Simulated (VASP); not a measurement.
AcO: results and run times by method

The system is a crystal of composition AcO. A run at the HSE06 level (2 atoms, 6×6×6 k mesh) took 25 min in VASP, with 1 MPI rank on an Intel Xeon.

Cell: 2 atoms, space group F-43m, edges of 4.169 Å, angles of 60°, 25.62 Å³ per atom. Single points, computed with VASP 6.6.1. Settings: no spin polarisation.

Method  Basis                k mesh    Gap (eV)  Pressure (GPa)  Wall time  Hardware                                                 Notes
PBE     PAW (Ac, O), 600 eV  10×10×10  none      −0.2            34 s       1 MPI rank, Intel Xeon Platinum 8488C (Sapphire Rapids)  also fields on a grid
r²SCAN  PAW (Ac, O), 800 eV  10×10×10  none      −0.5            4.6 min    1 MPI rank, AMD EPYC 7R13 (Zen 3)
HSE06   PAW (Ac, O), 520 eV  6×6×6     none      −0.9            25 min     1 MPI rank, Intel Xeon

No ratio to PBE is drawn for r²SCAN or HSE06, since the runs differ in hardware and settings. The times of r²SCAN and HSE06 include a first step with PBE, which took 72 s and 11 s.

Each step of the HSE06 run was launched with:
    mpirun -np 1 vasp_std > vasp.out

Each time is the wall time of a single run on a shared host, where other jobs can slow it. Results belong to these settings; their convergence is not shown here.
